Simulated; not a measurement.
# Mg2F5: results and run times by method

Mg2F5 has 7 atoms, and is taken here with a charge of −1 and with spin multiplicity 1. A run at the CCSD(T)/def2-SVPD level (157 basis functions) took 88 s, on 4 threads of an Arm Neoverse V2, building on an earlier run. Every run below took under five minutes.

Neighbour distances: Mg–F 1.82 to 1.90 Å. Single points, computed with an electronic-structure code. Settings: no search from other starts; started from an earlier run. Each one ran with 4 threads of an Arm Neoverse V2.

| Method | Basis | Energy (hartree) | Correlation energy (hartree) | HOMO–LUMO gap (eV) | Wall time | Notes |
| --- | --- | --- | --- | --- | --- | --- |
| BLYP-D4 | def2-TZVPD (270 functions) | −900.10209 | – | 5.54 | 3.4 s |  |
| revPBE-D4 | def2-TZVPD (270 functions) | −899.83981 | – | 5.54 | 2.7 s |  |
| r²SCAN-D4 | def2-TZVPD (270 functions) | −899.84881 | – | 6.48 | 4.4 s |  |
| PBE0-D4 | def2-TZVPD (270 functions) | −899.40921 | – | 8.18 | 4.9 s |  |
| PBE-QIDH | def2-TZVPD (270 functions) | −899.29735 | – | – | 8.0 s | 7 frozen orbitals |
| MP2 | def2-TZVPD (270 functions) | −898.82488 | −1.71441 | – | 4.9 s | 7 frozen orbitals |
| CCSD(T) | def2-SVPD (157 functions) | −897.52417 | −1.13457 | – | 88 s | 7 frozen orbitals |

No ratio to BLYP-D4/def2-TZVPD is drawn for the higher levels, because of different settings or a start from an earlier run.

The CCSD(T)/def2-SVPD run was launched with `dft run in.yaml --threads 4 --pin off --events-out ev --progress --plain --max-ram 4787MiB`.

Each time is the wall time of a single run on a shared host, where other jobs can slow it. The program was a development build of December 2026, and later builds may differ in speed. Results belong to these settings; their convergence is not shown here.
